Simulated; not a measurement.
# Timings for C3H6BNOSi: r²SCAN, CCSD(T) and more

C3H6BNOSi (SMILES Bc1ocnc1[SiH3]) has 13 atoms, and is taken here as neutral and with spin multiplicity 1. A run at the CCSD(T)/def2-SVP level (132 basis functions) needed 13 s, on 2 threads of an Intel Xeon 6975P-C (Granite Rapids). Every run below took under a minute.

Neighbour distances include: Si–C 1.88 Å, C–O 1.33 to 1.39 Å, C–N 1.30 to 1.38 Å, C–C 1.39 Å. Single points, run with an electronic-structure code. Each run used 2 threads of an Intel Xeon 6975P-C (Granite Rapids).

| Method | Basis | Energy (hartree) | Correlation energy (hartree) | Wall time | Notes |
| --- | --- | --- | --- | --- | --- |
| MP2 | def2-TZVPP (312 functions) | −561.22444 | −1.11687 | 11 s | 11 frozen orbitals |
| CCSD(T) | def2-SVP (132 functions) | −560.68999 | −0.99550 | 13 s | 11 frozen orbitals |

No cost ratio is given, since the runs differ in settings.

Another geometry was used too. Neighbour distances include: Si–C 1.88 Å, C–O 1.32 to 1.37 Å, C–N 1.30 to 1.37 Å, C–C 1.39 Å. Single point, computed with an electronic-structure code. Settings: def2-SVP (132 functions); no search from other starts. r²SCAN-D4 took 1.6 s on 2 threads of an Intel Xeon 6975P-C (Granite Rapids). Result: energy −561.73473 hartree, HOMO–LUMO gap 3.95 eV.

The CCSD(T)/def2-SVP run was launched with `dft run input.yaml --threads 2 --pin off --max-ram 5220MiB --events-out events.jsonl --progress --plain --runs-dir runs`.

Each time is the wall time of a single run on a shared host, where other jobs can slow it. The times of the program are those of a development build of December 2026. Unless noted, its times include a search for a lower state from other starts. Results belong to these settings; their convergence is not shown here.
